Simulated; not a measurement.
# Si2PN: results and run times by method

Si2PN (SMILES N#[Si][Si]#P) has 4 atoms, and is taken here as neutral and with spin multiplicity 1. A run at the r²SCAN-D4/def2-SVP level (68 basis functions) needed 2.4 s, on 1 thread of an Arm Neoverse V1. Every run below took under ten seconds.

Neighbour distances: Si–P 2.03 Å, Si–Si 2.23 Å, Si–N 1.57 Å. Single points, computed with an electronic-structure code. Each run used 1 thread of an Arm Neoverse V1.
- r²SCAN-D4 (def2-SVP, 68 functions; no search from other starts): 2.4 s; energy −974.48805 hartree
- HF (STO-3G, 32 functions): 0.26 s; energy −961.55933 hartree

No ratio is drawn from the two times, since the runs differ in settings.

The r²SCAN-D4/def2-SVP run was launched with `dft run input.yaml --threads 1 --pin off --max-ram 2610MiB --events-out events.jsonl --progress --plain --runs-dir runs`.

Times are wall-clock times, each measured once on a shared host, where other jobs can slow it. The times of the program are those of a development build of December 2026. Unless noted, its times include a search for a lower state from other starts. The results hold for the settings shown, and need not be converged.
